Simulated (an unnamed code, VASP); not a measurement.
# Timings for GeSiS4: PBEsol and r²SCAN

The system is a crystal of composition GeSiS4. A relaxation of cell and atoms at the r²SCAN+rVV10 level (6 atoms, 4×4×8 k mesh) finished in 1.7 h in VASP, with 1 MPI rank on an Intel Xeon Platinum 8259CL (Cascade Lake).

Starting cell: 6 atoms, space group Cmmm, edges of 5.681, 5.681 and 3.405 Å, angles of 90°, 90° and 88.8°, 18.31 Å³ per atom. Relaxation of cell and atoms, run with VASP 6.6.1. Settings: plane waves to 550 eV with PAW (Ge_d, S, Si); a 4×4×8 k mesh; no spin polarisation. r²SCAN+rVV10 took 1.7 h with 1 MPI rank on an Intel Xeon Platinum 8259CL (Cascade Lake). Result: relaxed volume 18.47 Å³/atom, gap 0.13 eV.

The time of r²SCAN+rVV10 includes a first relaxation with PBE, which took 19 min.

Starting cell: 6 atoms, space group P1, edges of 5.699, 5.707 and 3.419 Å, angles of 89.9°, 89.8° and 88°, 18.52 Å³ per atom. Relaxation of cell and atoms, run with the unnamed code. Settings: plane waves to 420 eV with PAW; a 4×4×6 k mesh; no spin polarisation. PBEsol result: relaxed volume 20.72 Å³/atom, gap 1.01 eV.

Each step of the r²SCAN+rVV10 run was launched with `mpirun -np 1 vasp_std > vasp.out`.

Times are wall-clock times, each measured once on a host shared with other jobs, which makes it rough. The unnamed code was a development build of December 2026. Gaps are read on the k mesh, which can miss the band edges. The results hold for the settings shown, and need not be converged.
